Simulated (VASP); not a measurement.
# Timings for IrPd3: PBE, r²SCAN and more

The system is a crystal of composition IrPd3. A run at the r²SCAN level (4 atoms, 10×10×10 k mesh) needed 25 min in VASP, with 1 MPI rank on a virtual AMD Turin.

Cell: 4 atoms, space group I4/mmm, edges of 4.787 Å, angles of 131.4°, 131.4° and 71.2°, 15.10 Å³ per atom. Single points with forces and stress, run with VASP 6.6.1. Settings: no spin polarisation.
- LDA (plane waves to 520 eV with PAW (Ir, Pd); 10×10×10 mesh): 3.2 min with 1 MPI rank on an Intel Xeon Platinum 8259CL (Cascade Lake); no gap, pressure −16.1 GPa
- PBE (plane waves to 520 eV with PAW (Ir, Pd); 6×6×6 mesh): 70 s with 1 MPI rank on an Intel Xeon Platinum 8375C (Ice Lake); no gap, pressure −1.7 GPa
- r²SCAN (plane waves to 550 eV with PAW (Ir, Pd); 10×10×10 mesh; also fields on a grid): 25 min with 1 MPI rank on a virtual AMD Turin; no gap, pressure −5.9 GPa

No ratio to PBE is drawn for r²SCAN, since the runs differ in hardware and settings. The time of r²SCAN includes a first step with PBE, which took 5.0 min. A busy host probably lengthened the runs of PBE and r²SCAN.

Each step of the r²SCAN run was launched with `mpirun -np 1 vasp_std > vasp.out`.

Each time is the wall time of a single run on a shared host, where other jobs can slow it. The results hold for the settings shown, and need not be converged.
